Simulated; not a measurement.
# How long does PBE0 take for B14?

B14 has 14 atoms, and is taken here with a charge of +1 and with spin multiplicity 2. A run at the PBE0-D4/def2-TZVP level (434 basis functions) needed 68 s, on 4 threads of an Arm Neoverse V1. Every run below took under five minutes.

Neighbour distances: B–B 1.55 to 1.87 Å. Single points, computed with an electronic-structure code. Settings: def2-TZVP (434 functions); unrestricted; no search from other starts. Each one ran with 4 threads of an Arm Neoverse V1.

| Method | Energy (hartree) | Wall time | Notes |
| --- | --- | --- | --- |
| PBE-D4 | −346.90937 | 19 s | started from an earlier run |
| r²SCAN-D4 | −347.21232 | 40 s | started from an earlier run |
| PBE0-D4 | −346.95016 | 68 s |  |

No ratio to PBE-D4 is drawn for r²SCAN-D4 or PBE0-D4, because of different settings or a start from an earlier run.

The PBE0-D4 run was launched with `dft run in.yaml --threads 4 --pin off --events-out ev --progress --plain --max-ram 6963MiB`.

Each time is the wall time of a single run on a host shared with other jobs, which makes it rough. The program was a development build of December 2026, and later builds may differ in speed. The results hold for the settings shown, and need not be converged.
